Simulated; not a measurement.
# Si2H3O at 6 levels of theory: results, times and hardware

Si2H3O has 6 atoms, and is taken here as neutral and with spin multiplicity 2. A run at the CCSD(T)/def2-TZVPP level (157 basis functions) took 67 s, on 2 threads of an Arm Neoverse V2. Every run below took under five minutes.

Neighbour distances: Si–Si 2.15 Å, Si–O 2.02 Å, Si–H 1.49 Å, O–H 0.97 Å. Single points, run with an electronic-structure code. Settings: def2-TZVPP (157 functions); unrestricted. Hardware for each run: 2 threads of an Arm Neoverse V2.
- PBE-D4: 4.1 s; energy −655.58326 hartree
- r²SCAN-D4: 11 s; energy −655.85953 hartree
- B3LYP-D4: 5.5 s; energy −655.99772 hartree
- PBE0-D4: 6.0 s; energy −655.62882 hartree
- ωB97M-V: 21 s; energy −655.87672 hartree
- CCSD(T) (11 frozen orbitals): 67 s; energy −654.92394 hartree, correlation energy −0.51673 hartree

No ratio to PBE-D4 is drawn for the higher levels, because of different settings or searches for a lower state. ⟨S²⟩ of the unrestricted determinant reaches 1.10, against 0.75 for a pure spin state. The T1 diagnostic reaches 0.050, so coupled cluster is less dependable here than usual.

The CCSD(T) run was launched with `dft run in.yaml --threads 2 --pin off --events-out ev --progress --plain --max-ram 4352MiB`.

Each time is the wall time of a single run on a shared host, where other jobs can slow it. The times of the program are those of a development build of December 2026. Unless noted, its times include a search for a lower state from other starts. Results belong to these settings; their convergence is not shown here.
